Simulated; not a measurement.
# How long does HSE06 take for Cd16GeS15?

The system is a supercell of composition Cd16GeS15 with a charge of −1 per cell. A run at the HSE06 level (32 atoms, 1×1×1 shifted k mesh) needed 6.0 min, on 8 threads of an Arm Neoverse V1, building on an earlier run. Every run below took under ten minutes.

Cell: 32 atoms, edges of 8.328, 8.328 and 13.535 Å, angles of 90°, 90° and 120°, 25.40 Å³ per atom. Single points with forces, computed with an electronic-structure code. Settings: a 1×1×1 shifted k mesh; spin-polarised; total moment held. Each run used 8 threads of an Arm Neoverse V1.

| Method | Basis | Gap (eV) | Largest force (eV/Å) | Net moment (μB) | Wall time | Notes |
| --- | --- | --- | --- | --- | --- | --- |
| PBE | PAW (an earlier set), 550 eV | 0.50 | 0.025 | 1.00 | 33 s |  |
| r²SCAN | PAW (an earlier set), 500 eV | 0.76 | 0.075 | 1.00 | 49 s |  |
| HSE06 | PAW (an earlier set), 420 eV | – | 0.073 | – | 6.0 min | started from an earlier run; also populations, field gradients and analysis of states |

No ratio to PBE is drawn for r²SCAN or HSE06, since the runs differ in settings. At one k point in this cell, the results of HSE06 may be off.

The HSE06 run was launched with `dft run input.yaml --threads 8 --pin off --max-ram 19783MiB --backend cpu --events-out ev --progress --plain --runs-dir out`.

Each time is the wall time of a single run on a shared host, where other jobs can slow it. The times of the program are those of a development build of December 2026. With spin, its times can include a search for a lower state. Gaps lie between the cell's highest filled and lowest empty level on the k mesh. The 1×1×1 mesh is coarse, and a denser one would cost more. The results hold for the settings shown, and need not be converged.
